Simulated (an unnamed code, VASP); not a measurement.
# How long does HSE06 take for ZrAl?

The system is a crystal of composition ZrAl. A run at the HSE06 level (4 atoms, 6×6×4 k mesh) needed 39 s in the unnamed code, on 4 threads of an Arm Neoverse V1.

Cell: 4 atoms, space group Cmcm, edges of 5.671, 5.671 and 4.266 Å, angles of 90°, 90° and 145.9°, 19.21 Å³ per atom. Single points with forces and stress, computed with the unnamed code. Settings: plane waves to 420 eV with PAW (an earlier set); no spin polarisation.
- PBEsol (20×20×16 mesh): 42 s on 2 threads of an Arm Neoverse V1; no gap, pressure 0.0 GPa, largest force 0.020 eV/Å
- HSE06 (6×6×4 mesh): 39 s on 4 threads of an Arm Neoverse V1; no gap, pressure 1.8 GPa, largest force 0.181 eV/Å

No cost ratio is given, since the runs differ in hardware and settings.

Another cell: 4 atoms, space group Cmcm, edges of 5.704, 5.704 and 4.263 Å, angles of 90°, 90° and 145.5°, 19.62 Å³ per atom. Single point with forces and stress, computed with VASP 6.6.1. Settings: plane waves to 520 eV with PAW (Al, Zr_sv); an 8×8×6 k mesh; no spin polarisation. r²SCAN result: no gap, pressure 0.0 GPa, largest force 0.015 eV/Å.

The HSE06 run was launched with `dft run input.yaml --threads 4 --pin off --max-ram 10240MiB --backend cpu --events-out ev --progress --plain --runs-dir out`.

Times are wall-clock times, each measured once on a shared host, where other jobs can slow it. The unnamed code was a development build of December 2026, and later builds may differ in speed. Results belong to these settings; their convergence is not shown here.
